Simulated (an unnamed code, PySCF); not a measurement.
# Timings for C6H8Ge: r²SCAN and more

C6H8Ge (SMILES C#C[CH]1C=C[CH2][GeH2]1) has 15 atoms, and is taken here as neutral and with spin multiplicity 1.

Neighbour distances: Ge–C 1.98 to 2.01 Å, C–C 1.20 to 1.51 Å, Ge–H 1.50 to 1.51 Å, C–H 1.05 to 1.10 Å. Single points, run with the unnamed code. Each one ran with 4 threads of an Arm Neoverse V2.

| Method | Basis | Energy (hartree) | Wall time | Notes |
| --- | --- | --- | --- | --- |
| r²SCAN-D4 | def2-SVP (156 functions) | −2309.77600 | 1.8 s | no search from other starts |
| HF | STO-3G (56 functions) | −2280.76284 | 0.26 s |  |

No cost ratio is given, since the runs differ in settings.

Neighbour distances: Ge–C 1.98 to 2.01 Å, C–C 1.20 to 1.51 Å, Ge–H 1.50 to 1.51 Å, C–H 1.05 to 1.10 Å. TDDFT calculation with polarisability, computed with PySCF 2.14.0 (with in-house routines). Settings: def2-SVPD (222 functions); density fitting; PBE0 (6 singlets and 2 triplets). Result: lowest singlet excitation 6.06 eV, HOMO–LUMO gap 7.30 eV.

The r²SCAN-D4/def2-SVP run was launched with `dft run input.yaml --threads 4 --pin off --max-ram 7830MiB --events-out events.jsonl --progress --plain --runs-dir runs`.

Times are wall-clock times, each measured once on a host shared with other jobs, which makes it rough. The times of the unnamed code are those of a development build of December 2026. Unless noted, its times include a search for a lower state from other starts. Results belong to these settings; their convergence is not shown here.
